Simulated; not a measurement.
# CH2GeSi: results and run times by method

CH2GeSi (SMILES [CH]1=[Ge]=[SiH]1) has 5 atoms, and is taken here as neutral and with spin multiplicity 1. A run at the CCSD(T)/def2-TZVPP level (149 basis functions) needed 40 s, on 1 thread of an Arm Neoverse V2. Every run below took under a minute.

Neighbour distances include: Ge–Si 2.34 Å, Ge–C 1.94 Å, Si–C 1.75 Å, Si–H 1.50 Å. Single points, run with an electronic-structure code. Hardware for each run: 1 thread of an Arm Neoverse V2.

| Method | Basis | Energy (hartree) | Correlation energy (hartree) | HOMO–LUMO gap (eV) | Dipole (D) | Wall time | Notes |
| --- | --- | --- | --- | --- | --- | --- | --- |
| PBE0 | def2-TZVPD (152 functions) | −2405.31354 | – | 4.67 | 0.52 | 6.0 s | also forces |
| CCSD(T) | def2-TZVPP (149 functions) | −2403.80995 | −0.54692 | – | – | 40 s | 15 frozen orbitals |

No cost ratio is given, since the runs differ in settings.

Another geometry was used too. Neighbour distances include: Ge–Si 2.35 Å, Ge–C 1.88 Å, Si–C 1.82 Å, Si–H 1.47 Å. Single point, computed with an electronic-structure code. Settings: def2-SVP (74 functions); no search from other starts. r²SCAN-D4 took 2.0 s on 1 thread of an Arm Neoverse V2. Result: energy −2405.28128 hartree.

The CCSD(T)/def2-TZVPP run was launched with `dft run input.yaml --threads 1 --pin off --max-ram 2610MiB --events-out events.jsonl --progress --plain --runs-dir runs`.

Each time is the wall time of a single run on a host shared with other jobs, which makes it rough. The times of the program are those of a development build of December 2026. Unless noted, its times include a search for a lower state from other starts. The results hold for the settings shown, and need not be converged.
